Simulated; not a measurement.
# Timings for ZrNH3OClF: LDA and B2GP-PLYP

ZrNH3OClF has 8 atoms, and is taken here with a charge of +1 and with spin multiplicity 2. A run at the B2GP-PLYP/cc-pVTZ-DK level (243 basis functions) needed 68 s, on 4 threads of an Arm Neoverse V2. Every run below took under five minutes.

Neighbour distances include: Zr–Cl 2.37 Å, Zr–F 1.91 Å, Zr–O 1.90 Å, Zr–N 2.01 Å. Single points with forces, run with an electronic-structure code. Settings: unrestricted. Hardware for each run: 4 threads of an Arm Neoverse V2.

| Method | Basis | Energy (hartree) | Wall time | Notes |
| --- | --- | --- | --- | --- |
| LDA | def2-TZVPP (233 functions) | −735.70161 | 7.5 s | core potential |
| B2GP-PLYP | cc-pVTZ-DK (243 functions) | −4290.81840 | 68 s | 22 frozen orbitals |

No cost ratio is given, since the runs differ in settings.

The B2GP-PLYP/cc-pVTZ-DK run was launched with `dft run in.yaml --threads 4 --pin off --events-out ev --progress --plain --max-ram 10444MiB`.

Each time is the wall time of a single run on a shared host, where other jobs can slow it. The program was a development build of December 2026, and later builds may differ in speed. Unless noted, its times include a search for a lower state from other starts. The results hold for the settings shown, and need not be converged.
